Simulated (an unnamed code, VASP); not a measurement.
# Mo3As: results and run times by method

The system is a crystal of composition Mo3As. A run at the r²SCAN+SOC level (4 atoms, 6×6×6 k mesh) needed 1.7 min in the unnamed code, on 2 threads of an Arm Neoverse V2, building on an earlier run.

Starting cell: 4 atoms, space group Pm-3m, edges of 3.955 Å, angles of 90°, 15.46 Å³ per atom. Relaxation of cell and atoms, run with VASP 6.6.1. Settings: plane waves to 500 eV with PAW (As, Mo_sv); a 12×12×12 k mesh; no spin polarisation; PBE with 1 MPI rank on an Intel Xeon. Result: relaxed volume 15.52 Å³/atom, no gap.

Another cell: 4 atoms, space group Pm-3m, edges of 5.014 Å, angles of 90°, 31.52 Å³ per atom. Single point with forces, stress, bands on a path, DOS, Bader charges, populations and fields on a grid, computed with the unnamed code. Settings: plane waves to 500 eV with fully relativistic PAW; a 6×6×6 k mesh; noncollinear spin; started from an earlier run. r²SCAN+SOC took 1.7 min on 2 threads of an Arm Neoverse V2. Result: no gap, pressure −30.6 GPa.

The r²SCAN+SOC run was launched with `dft run input.yaml --threads 2 --pin off --max-ram 5120MiB --backend cpu --events-out ev --progress --plain --runs-dir out`.

Each time is the wall time of a single run on a shared host, where other jobs can slow it. The times of the unnamed code are those of a development build of December 2026. The results hold for the settings shown, and need not be converged.
